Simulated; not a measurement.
# Timings for VNH2SCl2: LDA, CCSD(T) and more

VNH2SCl2 (SMILES [NH2][V](=[S])([Cl])[Cl]) has 7 atoms, and is taken here as neutral and with spin multiplicity 1. A run at the CCSD(T)/def2-TZVPP level (249 basis functions) needed 86 s, on 4 threads of an Intel Xeon 6975P-C (Granite Rapids). Every run below took under five minutes.

Neighbour distances: V–Cl 2.15 Å, V–S 1.98 Å, V–N 1.79 Å, N–H 1.01 Å. Single points, run with an electronic-structure code. Each run used 4 threads of an Intel Xeon 6975P-C (Granite Rapids).

| Method | Basis | Energy (hartree) | Correlation energy (hartree) | HOMO–LUMO gap (eV) | Dipole (D) | Wall time | Notes |
| --- | --- | --- | --- | --- | --- | --- | --- |
| LDA | def2-TZVPP (249 functions) | −2311.92572 | – | 2.49 | – | 1.2 s |  |
| BLYP-D4 | def2-TZVPP (249 functions) | −2318.87079 | – | 2.51 | – | 1.8 s |  |
| B97M-V | def2-TZVPP (249 functions) | −2318.22944 | – | 2.87 | – | 6.0 s |  |
| r²SCAN-D4 | def2-TZVPP (249 functions) | −2318.68433 | – | 2.80 | 3.22 | 3.8 s | also forces |
| HSE06-D4 | def2-TZVPP (249 functions) | −2318.04504 | – | 3.77 | – | 2.9 s |  |
| LC-ωPBE | def2-TZVPP (249 functions) | −2318.16998 | – | 9.20 | – | 2.2 s |  |
| PBE0-D4 | def2-TZVPP (249 functions) | −2318.07811 | – | 4.55 | – | 2.7 s |  |
| PBE-QIDH | def2-TZVPP (249 functions) | −2317.72243 | – | – | – | 4.8 s | 21 frozen orbitals |
| MP2 | def2-QZVPP (420 functions) | −2316.74030 | −1.57391 | – | – | 78 s | 21 frozen orbitals |
| RPA@PBE | def2-TZVPP (249 functions) | −2317.11646 | −2.11748 | – | – | 3.7 s | 21 frozen orbitals |
| CCSD(T) | def2-TZVPP (249 functions) | −2316.60096 | −1.49131 | – | – | 86 s | 21 frozen orbitals |

On like hardware and at like settings, PBE-QIDH/def2-TZVPP took about 4.0 times as long as LDA/def2-TZVPP, RPA@PBE/def2-TZVPP about 3.1 times and CCSD(T)/def2-TZVPP about 71 times. No ratio to LDA/def2-TZVPP is drawn for r²SCAN-D4/def2-TZVPP or MP2/def2-QZVPP, since the runs differ in settings.

The CCSD(T)/def2-TZVPP run was launched with `dft run in.yaml --threads 4 --pin off --events-out ev --progress --plain --max-ram 10444MiB`.

Each time is the wall time of a single run on a shared host, where other jobs can slow it. The program was a development build of December 2026, and later builds may differ in speed. Unless noted, its times include a search for a lower state from other starts. The results hold for the settings shown, and need not be converged.
